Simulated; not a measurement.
# The cost of calculations on GaAl3N4

The system is a crystal of composition GaAl3N4. A run at the HSE06 level (8 atoms, 6×6×6 k mesh) finished in 2.7 min, on 4 threads of an Arm Neoverse V2. Every run below took under five minutes.

Cell: 8 atoms, space group R3m, edges of 10.326 Å, angles of 17.3°, 10.66 Å³ per atom. Single points with forces, stress and bands on a path, run with an electronic-structure code. Settings: no spin polarisation. Each run used 4 threads of an Arm Neoverse V2.
- PBE (plane waves to 420 eV with PAW; 10×10×10 mesh): 7.6 s; gap 3.01 eV, pressure 5.0 GPa, largest force 0.091 eV/Å
- r²SCAN (plane waves to 500 eV with PAW; 10×10×10 mesh; also fields on a grid): 20 s; gap 3.55 eV, pressure 0.0 GPa, largest force 0.003 eV/Å
- HSE06 (plane waves to 420 eV with PAW; 6×6×6 mesh): 2.7 min; gap 4.17 eV, pressure −0.5 GPa, largest force 0.054 eV/Å
- PBE0 (plane waves to 420 eV with PAW; 6×6×6 mesh; also fields on a grid): 2.8 min; gap 4.90 eV, pressure −0.6 GPa, largest force 0.054 eV/Å

No ratio to PBE is drawn for r²SCAN, HSE06 or PBE0, since the runs differ in settings.

Starting cell: 8 atoms, space group R3m, edges of 10.413 Å, angles of 17.3°, 10.94 Å³ per atom. Relaxation of cell and atoms, computed with an electronic-structure code. Settings: plane waves to 500 eV with PAW; an 8×8×8 k mesh; no spin polarisation. r²SCAN took 26 s on 4 threads of an Arm Neoverse V2. Result: relaxed volume 10.66 Å³/atom, gap 3.55 eV.

The HSE06 run was launched with `dft run input.yaml --threads 4 --pin off --max-ram 6451MiB --backend cpu --events-out ev --progress --plain --runs-dir out`.

Each time is the wall time of a single run on a host shared with other jobs, which makes it rough. The program was a development build of December 2026, and later builds may differ in speed. Gaps are read on the k mesh, which can miss the band edges. Results belong to these settings; their convergence is not shown here.
